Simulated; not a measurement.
# C6H13N at 2 levels of theory: results, times and hardware

C6H13N (SMILES NC1CCCCC1) has 20 atoms, and is taken here as neutral and with spin multiplicity 3, which need not be its ground state. A run at the revPBE0-D3(BJ)/def2-TZVPD level (376 basis functions) finished in 34 s, on one NVIDIA H100 GPU and 2 threads of an AMD EPYC 7R13 (Zen 3). Every run below took under a minute.

Neighbour distances: C–N 1.46 Å, C–C 1.52 to 1.53 Å, N–H 1.01 Å, C–H 1.09 to 1.10 Å. Single point with forces, computed with an electronic-structure code. Settings: def2-TZVPD (376 functions); restricted open-shell. revPBE0-D3(BJ) took 34 s on one NVIDIA H100 GPU and 2 threads of an AMD EPYC 7R13 (Zen 3). Result: energy −291.03649 hartree, dipole 4.57 D.

Another geometry was used too. Neighbour distances: C–N 1.46 Å, C–C 1.52 to 1.53 Å, N–H 1.01 Å, C–H 1.09 to 1.11 Å. Single point, run with an electronic-structure code. Settings: def2-SVP (163 functions); unrestricted; no search from other starts. r²SCAN-D4 took 5.1 s on 4 threads of an Arm Neoverse V1. Result: energy −290.60173 hartree.

The revPBE0-D3(BJ)/def2-TZVPD run was launched with `dft run in.yaml --threads 2 --pin off --events-out ev --progress --plain --max-ram 32768MiB --backend cuda --devices 0, --max-vram 18GiB`.

Each time is the wall time of a single run on a host shared with other jobs, which makes it rough. Other jobs may have used the GPU too. The times of the program are those of a development build of December 2026. Unless noted, its times include a search for a lower state from other starts. Results belong to these settings; their convergence is not shown here.
